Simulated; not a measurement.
What HF and r²SCAN cost for LiMgGeNH

LiMgGeNH (SMILES [Li-]1[NH+]=[Ge][Mg]1) has 5 atoms, and is taken here as neutral and with spin multiplicity 2. A run at the r²SCAN-D4/def2-SVP level (78 basis functions) took 5.7 s, on 1 thread of an Arm Neoverse V2.

Neighbour distances include: Mg–Ge 2.66 Å, Ge–N 1.75 Å, Li–Mg 2.51 Å, Li–N 1.99 Å. Single points, computed with an electronic-structure code. Settings: unrestricted. Each one ran with 1 thread of an Arm Neoverse V2.

Method     Basis                    Energy (hartree)  Wall time  Notes
r²SCAN-D4  def2-SVP (78 functions)  −2339.50015       5.7 s      no search from other starts
HF         STO-3G (38 functions)    −2310.53299       1.4 s

No ratio is drawn from the two times, since the runs differ in settings. ⟨S²⟩ of the unrestricted determinant reaches 1.40, against 0.75 for a pure spin state.

The r²SCAN-D4/def2-SVP run was launched with:
    dft run input.yaml --threads 1 --pin off --max-ram 2610MiB --events-out events.jsonl --progress --plain --runs-dir runs

Each time is the wall time of a single run on a shared host, where other jobs can slow it. The times of the program are those of a development build of December 2026. Unless noted, its times include a search for a lower state from other starts. Results belong to these settings; their convergence is not shown here.
